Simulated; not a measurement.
# What r²SCAN and CCSD(T) cost for C3H5ClN2Si

C3H5ClN2Si (SMILES [SiH3]c1[nH]ncc1Cl) has 12 atoms, and is taken here as neutral and with spin multiplicity 1. A run at the CCSD(T)/def2-SVP level (131 basis functions) needed 32 s, on 2 threads of an Arm Neoverse V2. Every run below took under a minute.

Neighbour distances include: C–Cl 1.73 Å, Si–C 1.87 Å, N–N 1.33 Å, C–N 1.33 to 1.37 Å. Single points, computed with an electronic-structure code. Each one ran with 2 threads of an Arm Neoverse V2.

| Method | Basis | Energy (hartree) | Correlation energy (hartree) | Wall time | Notes |
| --- | --- | --- | --- | --- | --- |
| MP2 | def2-TZVPP (309 functions) | −975.10692 | −1.19399 | 15 s | 15 frozen orbitals |
| CCSD(T) | def2-SVP (131 functions) | −974.43838 | −1.04079 | 32 s | 15 frozen orbitals |

No cost ratio is given, since the runs differ in settings.

Another geometry was used too. Neighbour distances include: C–Cl 1.71 Å, Si–C 1.87 Å, N–N 1.33 Å, C–N 1.32 to 1.35 Å. Single point, computed with an electronic-structure code. Settings: def2-SVP (131 functions); no search from other starts. r²SCAN-D4 took 3.3 s on 2 threads of an Arm Neoverse V2. Result: energy −975.91444 hartree, HOMO–LUMO gap 5.11 eV.

The CCSD(T)/def2-SVP run was launched with `dft run input.yaml --threads 2 --pin off --max-ram 5220MiB --events-out events.jsonl --progress --plain --runs-dir runs`.

Each time is the wall time of a single run on a host shared with other jobs, which makes it rough. The times of the program are those of a development build of December 2026. Unless noted, its times include a search for a lower state from other starts. Results belong to these settings; their convergence is not shown here.
